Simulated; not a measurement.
# What PBE and CCSD(T) cost for As3P2

As3P2 has 5 atoms, and is taken here with a charge of +1 and with spin multiplicity 1. A run at the CCSD(T)/def2-SVP level (132 basis functions) needed 17 s, on 4 threads of an Arm Neoverse V1, building on an earlier run. Every run below took under a minute.

Neighbour distances: As–As 2.22 to 2.60 Å, As–P 2.50 Å, P–P 2.00 Å. Single points, computed with an electronic-structure code. Settings: no search from other starts; started from an earlier run. Hardware for each run: 4 threads of an Arm Neoverse V1.
- PBE-D4 (def2-TZVP, 218 functions; also forces): 3.7 s; energy −7388.84855 hartree, HOMO–LUMO gap 2.11 eV
- r²SCAN-D4 (def2-TZVP, 218 functions): 6.5 s; energy −7390.05399 hartree, HOMO–LUMO gap 2.33 eV
- HF (def2-TZVP, 218 functions): 8.0 s; energy −7383.85105 hartree, HOMO–LUMO gap 8.16 eV
- HSE06-D4 (def2-TZVP, 218 functions): 7.0 s; energy −7389.06050 hartree, HOMO–LUMO gap 2.89 eV
- PBE0-D4 (def2-TZVP, 218 functions): 7.0 s; energy −7389.06701 hartree, HOMO–LUMO gap 3.64 eV
- CCSD(T) (def2-SVP, 132 functions; 37 frozen orbitals): 17 s; energy −7383.73363 hartree, correlation energy −0.96595 hartree

No ratio to PBE-D4/def2-TZVP is drawn for the higher levels, since the runs differ in settings.

The CCSD(T)/def2-SVP run was launched with `dft run in.yaml --threads 4 --pin off --events-out ev --progress --plain --max-ram 8704MiB`.

Each time is the wall time of a single run on a host shared with other jobs, which makes it rough. The times of the program are those of a development build of December 2026. Results belong to these settings; their convergence is not shown here.
